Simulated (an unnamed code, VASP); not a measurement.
# The cost of calculations on W15GaS32

The system is a slab of composition W15GaS32. A run at the HSE06 level (48 atoms, 1×1×1 k mesh) finished in 39 s in the unnamed code, on one NVIDIA GB200 GPU and 8 threads of an Arm Neoverse V2.

Cell: 48 atoms, edges of 12.581, 12.581 and 18.000 Å, angles of 90°, 90° and 120°. Single point with forces, populations and analysis of states, computed with the unnamed code. Settings: plane waves to 420 eV with PAW; a 1×1×1 k mesh; spin-polarised. HSE06 took 39 s on one NVIDIA GB200 GPU and 8 threads of an Arm Neoverse V2. Result: largest force 0.404 eV/Å.

At one k point in this cell, the results of HSE06 may be off.

The cell is the same as above. Single point with forces, stress, populations and fields on a grid, computed with VASP 6.6.1. Settings: plane waves to 400 eV with PAW (Ga_d, S, W_sv); a 1×1×1 k mesh; spin-polarised; PBEsol. Result: largest force 0.117 eV/Å, net moment 0.70 μB.

A busy host probably lengthened the run of PBEsol.

The HSE06 run was launched with `dft run in.yaml --threads 8 --pin off --max-ram 118750MiB --runs-dir r --events-out ev --progress --plain --backend cuda --devices 0, --max-vram 170GiB`.

Each time is the wall time of a single run on a host shared with other jobs, which makes it rough. Other jobs may have used the GPU too. The times of the unnamed code are those of a development build of December 2026. With spin, its times can include a search for a lower state. Results belong to these settings; their convergence is not shown here.
